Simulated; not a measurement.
# How long does CCSD(T) take for CH3FGeTe?

CH3FGeTe (SMILES [F][GeH]1[CH2][Te]1) has 7 atoms, and is taken here as neutral and with spin multiplicity 1. A run at the CCSD(T)/def2-TZVPP level (202 basis functions) finished in 1.9 min, on 4 threads of an Arm Neoverse V2. Every run below took under five minutes.

Neighbour distances include: Ge–Te 2.48 Å, C–Te 2.24 Å, Ge–F 1.74 Å, Ge–C 1.91 Å. Single points, computed with an electronic-structure code. Settings: core potential. Each run used 4 threads of an Arm Neoverse V2.

| Method | Basis | Energy (hartree) | Correlation energy (hartree) | HOMO–LUMO gap (eV) | Dipole (D) | Wall time | Notes |
| --- | --- | --- | --- | --- | --- | --- | --- |
| LDA | def2-TZVPP (202 functions) | −2480.32359 | – | 2.96 | – | 0.90 s |  |
| BLYP-D4 | def2-TZVPP (202 functions) | −2484.86061 | – | 2.92 | – | 1.4 s |  |
| B97M-V | def2-TZVPP (202 functions) | −2484.43810 | – | 3.43 | – | 7.0 s |  |
| r²SCAN-D4 | def2-TZVPP (202 functions) | −2484.90639 | – | 3.39 | 2.02 | 3.7 s | also forces |
| HSE06-D4 | def2-TZVPP (202 functions) | −2484.47586 | – | 4.09 | – | 2.5 s |  |
| PBE0-D4 | def2-TZVPP (202 functions) | −2484.48342 | – | 4.85 | – | 2.3 s |  |
| ωB97X-V | def2-TZVPP (202 functions) | −2484.61755 | – | 9.03 | – | 6.0 s |  |
| PBE-QIDH | def2-TZVPP (202 functions) | −2483.97124 | – | – | – | 4.3 s | 15 frozen orbitals |
| MP2 | def2-QZVPP (375 functions) | −2483.14955 | −1.59452 | – | – | 15 s | 15 frozen orbitals |
| RPA@PBE | def2-TZVPP (202 functions) | −2483.05592 | −1.61812 | – | – | 4.3 s | 15 frozen orbitals |
| CCSD(T) | def2-TZVPP (202 functions) | −2482.65999 | −1.15539 | – | – | 1.9 min | 15 frozen orbitals |

On like hardware and at like settings, PBE-QIDH/def2-TZVPP took about 3.0 times as long as BLYP-D4/def2-TZVPP, RPA@PBE/def2-TZVPP about 3.0 times and CCSD(T)/def2-TZVPP about 80 times. No ratio to BLYP-D4/def2-TZVPP is drawn for r²SCAN-D4/def2-TZVPP or MP2/def2-QZVPP, since the runs differ in settings.

The CCSD(T)/def2-TZVPP run was launched with `dft run in.yaml --threads 4 --pin off --events-out ev --progress --plain --max-ram 10444MiB`.

Times are wall-clock times, each measured once on a shared host, where other jobs can slow it. The times of the program are those of a development build of December 2026. Unless noted, its times include a search for a lower state from other starts. Results belong to these settings; their convergence is not shown here.
